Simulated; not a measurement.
# AlSnSi2H4: results and run times by method

AlSnSi2H4 has 8 atoms, and is taken here with a charge of +1 and with spin multiplicity 1. A run at the r²SCAN-D4/def2-SVP level (100 basis functions) took 2.8 s, on 2 threads of an Arm Neoverse V2. Every run below took under ten seconds.

Neighbour distances: Sn–Si 2.72 Å, Al–Sn 2.85 Å, Si–Si 2.27 Å, Al–H 1.52 to 1.74 Å. Single points, run with an electronic-structure code. Each run used 2 threads of an Arm Neoverse V2.

| Method | Basis | Energy (hartree) | HOMO–LUMO gap (eV) | Wall time | Notes |
| --- | --- | --- | --- | --- | --- |
| r²SCAN-D4 | def2-SVP (100 functions) | −1037.41588 | 0.26 | 2.8 s | no search from other starts; core potential |
| HF | STO-3G (58 functions) | −6775.40737 | – | 2.0 s |  |

No ratio is drawn from the two times, since the runs differ in settings.

The r²SCAN-D4/def2-SVP run was launched with `dft run input.yaml --threads 2 --pin off --max-ram 4350MiB --events-out events.jsonl --progress --plain --runs-dir runs`.

Times are wall-clock times, each measured once on a shared host, where other jobs can slow it. The times of the program are those of a development build of December 2026. Unless noted, its times include a search for a lower state from other starts. Results belong to these settings; their convergence is not shown here.
